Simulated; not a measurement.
# C6H9ClSi: results and run times by method

C6H9ClSi (SMILES [SiH3]C1=C(Cl)CCC=C1) has 17 atoms, and is taken here as neutral and with spin multiplicity 1. A run at the r²SCAN-D4/def2-SVP level (165 basis functions) needed 3.9 s, on 4 threads of an Arm Neoverse V1. Every run below took under ten seconds.

Neighbour distances include: C–Cl 1.73 Å, Si–C 1.89 Å, C–C 1.33 to 1.53 Å, Si–H 1.46 Å. Single points, computed with an electronic-structure code. Each one ran with 4 threads of an Arm Neoverse V1.
- r²SCAN-D4 (def2-SVP, 165 functions; no search from other starts): 3.9 s; energy −983.11431 hartree
- HF (STO-3G, 57 functions): 0.70 s; energy −969.83028 hartree

No ratio is drawn from the two times, since the runs differ in settings.

The r²SCAN-D4/def2-SVP run was launched with `dft run input.yaml --threads 4 --pin off --max-ram 7830MiB --events-out events.jsonl --progress --plain --runs-dir runs`.

Each time is the wall time of a single run on a host shared with other jobs, which makes it rough. The times of the program are those of a development build of December 2026. Unless noted, its times include a search for a lower state from other starts. The results hold for the settings shown, and need not be converged.
